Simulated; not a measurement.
# BSi2H5F2: results and run times by method

BSi2H5F2 (SMILES F[SiH2]B[SiH2]F) has 10 atoms, and is taken here as neutral and with spin multiplicity 1. A run at the r²SCAN-D4/def2-SVP level (103 basis functions) finished in 0.82 s, on 2 threads of an Intel Xeon 6975P-C (Granite Rapids).

Neighbour distances: Si–F 1.62 Å, B–Si 1.96 Å, Si–H 1.47 Å, B–H 1.17 Å. Single points, run with an electronic-structure code. Each one ran with 2 threads of an Intel Xeon 6975P-C (Granite Rapids).

| Method | Basis | Energy (hartree) | HOMO–LUMO gap (eV) | Wall time | Notes |
| --- | --- | --- | --- | --- | --- |
| r²SCAN-D4 | def2-SVP (103 functions) | −806.06010 | 3.30 | 0.82 s | no search from other starts |
| HF | STO-3G (38 functions) | −794.56847 | – | 0.10 s |  |

No cost ratio is given, since the runs differ in settings.

The r²SCAN-D4/def2-SVP run was launched with `dft run input.yaml --threads 2 --pin off --max-ram 4350MiB --events-out events.jsonl --progress --plain --runs-dir runs`.

Each time is the wall time of a single run on a host shared with other jobs, which makes it rough. The times of the program are those of a development build of December 2026. Unless noted, its times include a search for a lower state from other starts. The results hold for the settings shown, and need not be converged.
